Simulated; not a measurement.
# How long does HSE06 take for Zn11S13?

The system is a supercell of composition Zn11S13. A run at the HSE06 level (24 atoms, 1×1×1 shifted k mesh) finished in 10 s, on one NVIDIA H100 GPU and 4 threads of an AMD EPYC 7R13 (Zen 3). Every run below took under a minute.

Cell: 24 atoms, edges of 7.575, 7.575 and 11.362 Å, angles of 60°, 19.21 Å³ per atom. Single points with forces, populations and analysis of states, computed with an electronic-structure code. Settings: a 1×1×1 shifted k mesh; no spin polarisation; symmetry off.
- r²SCAN (plane waves to 500 eV with PAW): 18 s on 4 threads of an AMD EPYC 7R13 (Zen 3); gap 1.82 eV, largest force 0.112 eV/Å
- HSE06 (plane waves to 420 eV with PAW): 10 s on one NVIDIA H100 GPU and 4 threads of an AMD EPYC 7R13 (Zen 3); largest force 0.272 eV/Å

No ratio is drawn from the two times, since the runs differ in hardware and settings. At one k point in this cell, the results of HSE06 may be off.

The HSE06 run was launched with `dft run in.yaml --threads 4 --pin off --max-ram 61750MiB --runs-dir r --events-out ev --progress --plain --backend cuda --devices 0, --max-vram 37GiB`.

Each time is the wall time of a single run on a host shared with other jobs, which makes it rough. Other jobs may have used the GPU too. The times of the program are those of a development build of December 2026. Gaps lie between the cell's highest filled and lowest empty level on the k mesh. The 1×1×1 mesh is coarse, and a denser one would cost more. Results belong to these settings; their convergence is not shown here.
